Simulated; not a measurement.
What LDA and CCSD(T) cost for CH3BFNO

CH3BFNO (SMILES OC=NBF) has 8 atoms, and is taken here as neutral and with spin multiplicity 1. A run at the CCSD(T)/def2-TZVPP level (197 basis functions) finished in 75 s, on 2 threads of an Arm Neoverse V2.

Neighbour distances include: C–O 1.34 Å, B–F 1.33 Å, C–N 1.24 Å, B–N 1.39 Å. Single points, run with an electronic-structure code. Hardware for each run: 2 threads of an Arm Neoverse V2.

Method        Basis                       Energy (hartree)  Correlation energy (hartree)  HOMO–LUMO gap (eV)  Dipole (D)  Wall time  Notes
LDA           def2-TZVPP (197 functions)  −292.53309        –                             5.43                –           0.95 s
revPBE-D4     def2-TZVPP (197 functions)  −294.70458        –                             5.52                –           1.6 s
B97M-V        def2-TZVPP (197 functions)  −294.72462        –                             6.19                –           7.5 s
r²SCAN-D4     def2-TZVPP (197 functions)  −294.63627        –                             6.02                2.05        3.6 s      also forces
CAM-B3LYP-D4  def2-TZVPP (197 functions)  −294.68261        –                             10.56               –           2.5 s
HSE06-D4      def2-TZVPP (197 functions)  −294.45073        –                             7.19                –           2.5 s
PBE0-D4       def2-TZVPP (197 functions)  −294.46469        –                             7.99                –           1.9 s
PBE-QIDH      def2-TZVPP (197 functions)  −294.41799        –                             –                   –           4.2 s      5 frozen orbitals
MP2           def2-QZVPP (375 functions)  −294.28013        −1.00942                      –                   –           14 s       5 frozen orbitals
RPA@PBE       def2-TZVPP (197 functions)  −294.64995        −1.45201                      –                   –           3.9 s      5 frozen orbitals
CCSD(T)       def2-TZVPP (197 functions)  −294.24497        −0.98753                      –                   –           75 s       5 frozen orbitals

On like hardware and at like settings, PBE-QIDH/def2-TZVPP took about 2.7 times as long as revPBE-D4/def2-TZVPP, RPA@PBE/def2-TZVPP about 2.5 times and CCSD(T)/def2-TZVPP about 48 times. No ratio to revPBE-D4/def2-TZVPP is drawn for r²SCAN-D4/def2-TZVPP or MP2/def2-QZVPP, since the runs differ in settings.

The CCSD(T)/def2-TZVPP run was launched with:
    dft run in.yaml --threads 2 --pin off --events-out ev --progress --plain --max-ram 4352MiB

Times are wall-clock times, each measured once on a shared host, where other jobs can slow it. The program was a development build of December 2026, and later builds may differ in speed. Unless noted, its times include a search for a lower state from other starts. The results hold for the settings shown, and need not be converged.
